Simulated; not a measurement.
# The cost of calculations on C2H6CuN2O2

C2H6CuN2O2 has 13 atoms, and is taken here with a charge of +1 and with spin multiplicity 3, which need not be its ground state. A run at the CCSD(T)/def2-SVP level (145 basis functions) finished in 6.1 min, on 4 threads of an Arm Neoverse V1, building on an earlier run. Every run below took under ten minutes.

Neighbour distances include: Cu–O 1.82 Å, Cu–N 1.95 Å, C–N 1.31 Å, C–C 1.44 Å. Single points, computed with an electronic-structure code. Settings: unrestricted; no search from other starts. Each one ran with 4 threads of an Arm Neoverse V1.
- PBE-D4 (def2-TZVP, 267 functions; started from an earlier run): 8.5 s; energy −1979.52554 hartree
- B3LYP-D4 (def2-TZVP, 267 functions; started from an earlier run): 19 s; energy −1980.18327 hartree
- PBE0-D4 (def2-TZVP, 267 functions): 22 s; energy −1979.49340 hartree
- CCSD(T) (def2-SVP, 145 functions; 15 frozen orbitals; started from an earlier run): 6.1 min; energy −1977.29771 hartree, correlation energy −1.26683 hartree

No ratio to PBE-D4/def2-TZVP is drawn for B3LYP-D4/def2-TZVP, PBE0-D4/def2-TZVP or CCSD(T)/def2-SVP, because of different settings or a start from an earlier run. ⟨S²⟩ of the unrestricted determinant reaches 2.58, against 2.00 for a pure spin state. The T1 diagnostic reaches 0.064, so coupled cluster is less dependable here than usual.

The CCSD(T)/def2-SVP run was launched with `dft run in.yaml --threads 4 --pin off --events-out ev --progress --plain --max-ram 4787MiB`.

Times are wall-clock times, each measured once on a host shared with other jobs, which makes it rough. The program was a development build of December 2026, and later builds may differ in speed. Results belong to these settings; their convergence is not shown here.
